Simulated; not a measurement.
# Ti8C8F at 3 levels of theory: results, times and hardware

The system is a supercell of composition Ti8C8F. A run at the r²SCAN level (17 atoms, 4×4×4 k mesh) needed 18 s, on 8 threads of an Arm Neoverse V2. Every run below took under a minute.

Cell: 17 atoms, edges of 6.127 Å, angles of 60°, 9.57 Å³ per atom. Single points with forces, run with an electronic-structure code. Settings: a 4×4×4 k mesh; no spin polarisation. Each run used 8 threads of an Arm Neoverse V2.
- LDA (plane waves to 420 eV with PAW (an earlier set)): 9.2 s; no gap, largest force 0.162 eV/Å
- PBEsol (plane waves to 420 eV with PAW (an earlier set)): 8.2 s; no gap, largest force 0.094 eV/Å
- r²SCAN (plane waves to 500 eV with PAW (an earlier set)): 18 s; no gap, largest force 0.229 eV/Å

No ratio to LDA is drawn for r²SCAN, since the runs differ in settings.

The r²SCAN run was launched with `dft run input.yaml --threads 8 --pin off --max-ram 19783MiB --backend cpu --events-out ev --progress --plain --runs-dir out`.

Each time is the wall time of a single run on a host shared with other jobs, which makes it rough. The times of the program are those of a development build of December 2026. The results hold for the settings shown, and need not be converged.
